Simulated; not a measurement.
# In2TeO2: results and run times by method

The system is a crystal of composition In2TeO2. A run at the r²SCAN level (10 atoms, 12×12×2 k mesh) took 38 s, on 1 thread of an Intel Xeon Platinum 8488C (Sapphire Rapids).

Starting cell: 10 atoms, space group P6_3/mmc, edges of 3.800, 3.800 and 15.800 Å, angles of 90°, 90° and 120°, 19.76 Å³ per atom. Relaxation of cell and atoms, run with an electronic-structure code. Settings: plane waves to 420 eV with PAW; a 4×4×1 k mesh; no spin polarisation. PBE took 18 s on 1 thread of an Intel Xeon Platinum 8488C (Sapphire Rapids). Result: relaxed volume 18.50 Å³/atom, no gap.

Another cell: 10 atoms, space group P6_3/mmc, edges of 3.766, 3.766 and 14.939 Å, angles of 90°, 90° and 120°, 18.35 Å³ per atom. Single point with forces and stress, computed with an electronic-structure code. Settings: plane waves to 500 eV with PAW; a 12×12×2 k mesh; no spin polarisation. r²SCAN took 38 s on 1 thread of an Intel Xeon Platinum 8488C (Sapphire Rapids). Result: no gap, pressure −3.6 GPa, largest force 0.199 eV/Å.

The r²SCAN run was launched with `dft run input.yaml --threads 1 --pin off --max-ram 2560MiB --backend cpu --events-out ev --progress --plain --runs-dir out`.

Each time is the wall time of a single run on a shared host, where other jobs can slow it. The times of the program are those of a development build of December 2026. The 4×4×1 mesh is coarse, and a denser one would cost more. The results hold for the settings shown, and need not be converged.
